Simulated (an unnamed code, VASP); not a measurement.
ZnCSb2: results and run times by method

The system is a crystal of composition ZnCSb2. A run at the HSE06 level (4 atoms, 4×4×2 k mesh) took 36 min in VASP, with 1 MPI rank on an Intel Xeon Platinum 8259CL (Cascade Lake).

Cell: 4 atoms, space group P-4m2, edges of 3.827, 3.827 and 5.971 Å, angles of 90°, 21.87 Å³ per atom. Single points with forces and stress, run with VASP 6.6.1. Settings: plane waves to 520 eV with PAW (C, Sb, Zn); no spin polarisation.

Method  k mesh  Gap (eV)  Pressure (GPa)  Largest force (eV/Å)  Wall time  Hardware                                                Notes
PBE     6×6×4   none      2.0             0.094                 30 s       1 MPI rank, Intel Xeon Platinum 8559C (Emerald Rapids)
r²SCAN  6×6×4   none      0.2             0.029                 89 s       1 MPI rank, AMD EPYC 9R45 (Zen 5)                       also fields on a grid
HSE06   4×4×2   none      −1.3            0.463                 36 min     1 MPI rank, Intel Xeon Platinum 8259CL (Cascade Lake)   also fields on a grid

No ratio to PBE is drawn for r²SCAN or HSE06, since the runs differ in hardware and settings. The times of r²SCAN and HSE06 include a first step with PBE, which took 24 s and 24 s.

The cell is the same as above. Single points with forces and stress, run with the unnamed code. Settings: no spin polarisation. Hardware for each run: 2 threads of an Arm Neoverse V1.

Method  Basis        k mesh  Gap (eV)  Pressure (GPa)  Largest force (eV/Å)  Notes
PBE     PAW, 420 eV  6×6×4   none      1.9             0.108                 also bands on a path
r²SCAN  PAW, 500 eV  6×6×4   none      0.0             0.000                 also bands on a path and fields on a grid
HSE06   PAW, 420 eV  4×4×4   none      0.0             0.827                 also fields on a grid

No ratio to PBE is drawn for r²SCAN or HSE06, since the runs differ in settings.

Starting cell: 4 atoms, space group P-4m2, edges of 3.795, 3.795 and 5.960 Å, angles of 90°, 21.46 Å³ per atom. Relaxation of cell and atoms, computed with VASP 6.6.1. Settings: plane waves to 660 eV with PAW (C, Sb, Zn); a 6×6×4 k mesh; no spin polarisation. r²SCAN+rVV10 took 18 min with 1 MPI rank on an Intel Xeon. Result: relaxed volume 21.68 Å³/atom, no gap.

The time of r²SCAN+rVV10 includes a first relaxation with PBE, which took 2.4 min.

Each step of the HSE06 (VASP) run was launched with:
    mpirun -np 1 vasp_std > vasp.out

Each time is the wall time of a single run on a host shared with other jobs, which makes it rough. The unnamed code was a development build of December 2026. The 4×4×2 mesh is coarse, and a denser one would cost more. The results hold for the settings shown, and need not be converged.
